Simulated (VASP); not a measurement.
# How long does r²SCAN take for Ba?

The system is a crystal of composition Ba. A run at the r²SCAN level (4 atoms, 4×4×4 k mesh) finished in 8.1 min in VASP, with 1 MPI rank on an Intel Xeon Platinum 8375C (Ice Lake).

Cell: 4 atoms, space group Cmce, edges of 6.750, 6.750 and 6.869 Å, angles of 90°, 90° and 118.9°, 68.48 Å³ per atom. Single points with forces, stress and fields on a grid, computed with VASP 6.6.1. Settings: plane waves to 520 eV with PAW (Ba_sv); a 4×4×4 k mesh; no spin polarisation.

| Method | Gap (eV) | Pressure (GPa) | Largest force (eV/Å) | Wall time | Hardware |
| --- | --- | --- | --- | --- | --- |
| PBEsol | none | −0.3 | 0.067 | 2.7 min | 1 MPI rank, Intel Xeon Platinum 8488C (Sapphire Rapids) |
| r²SCAN | none | 0.1 | 0.061 | 8.1 min | 1 MPI rank, Intel Xeon Platinum 8375C (Ice Lake) |

No ratio is drawn from the two times, since the runs differ in hardware and settings. The time of r²SCAN includes a first step with PBE, which took 82 s.

Each step of the r²SCAN run was launched with `mpirun -np 1 vasp_std > vasp.out`.

Each time is the wall time of a single run on a host shared with other jobs, which makes it rough. Results belong to these settings; their convergence is not shown here.
